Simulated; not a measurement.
# The cost of calculations on C3H6AlNO

C3H6AlNO (SMILES [CH3][Al]([OH])[CH2]C#N) has 12 atoms, and is taken here as neutral and with spin multiplicity 3, which need not be its ground state. A run at the CCSD(T)/def2-SVP level (118 basis functions) took 44 s, on 2 threads of an Intel Xeon 6975P-C (Granite Rapids).

Neighbour distances include: Al–O 1.75 Å, Al–C 2.06 to 2.29 Å, C–N 1.18 Å, C–C 1.41 Å. Single points, run with an electronic-structure code. Settings: unrestricted. Hardware for each run: 2 threads of an Intel Xeon 6975P-C (Granite Rapids).
- MP2 (def2-TZVPP, 281 functions; 10 frozen orbitals): 15 s; energy −489.34826 hartree, correlation energy −0.95952 hartree
- CCSD(T) (def2-SVP, 118 functions; 10 frozen orbitals): 44 s; energy −488.87509 hartree, correlation energy −0.86705 hartree

No ratio is drawn from the two times, since the runs differ in settings. ⟨S²⟩ of the unrestricted determinant reaches 2.23, against 2.00 for a pure spin state.

The CCSD(T)/def2-SVP run was launched with `dft run input.yaml --threads 2 --pin off --max-ram 5220MiB --events-out events.jsonl --progress --plain --runs-dir runs`.

Each time is the wall time of a single run on a host shared with other jobs, which makes it rough. The program was a development build of December 2026, and later builds may differ in speed. Unless noted, its times include a search for a lower state from other starts. The results hold for the settings shown, and need not be converged.
